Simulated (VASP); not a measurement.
# Ga8GeN6: results and run times by method

The system is a supercell of composition Ga8GeN6. A run at the r²SCAN level (15 atoms, 2×2×2 k mesh) needed 10 min in VASP, with 1 MPI rank on an Intel Xeon.

Cell: 15 atoms, edges of 8.996, 4.498 and 4.498 Å, angles of 90°, 12.13 Å³ per atom. Single points with forces and stress, run with VASP 6.6.1. Settings: no spin polarisation. Hardware for each run: 1 MPI rank on an Intel Xeon.
- PBEsol (plane waves to 520 eV with PAW (Ga_d, Ge_d, N); 2×2×2 shifted mesh): 2.1 min; gap 1.71 eV, pressure 34.0 GPa, largest force 19.194 eV/Å
- r²SCAN (plane waves to 580 eV with PAW (Ga_d, Ge_d, N); 2×2×2 mesh): 10 min; gap 0.78 eV, pressure 36.3 GPa, largest force 19.554 eV/Å

No cost ratio is given, since the runs differ in settings. The forces show that the atoms are well away from equilibrium. The time of r²SCAN includes a first step with PBE, which took 3.9 min.

Each step of the r²SCAN run was launched with `mpirun -np 1 vasp_std > vasp.out`.

Each time is the wall time of a single run on a shared host, where other jobs can slow it. Gaps lie between the cell's highest filled and lowest empty level on the k mesh. The 2×2×2 mesh is coarse, and a denser one would cost more. Results belong to these settings; their convergence is not shown here.
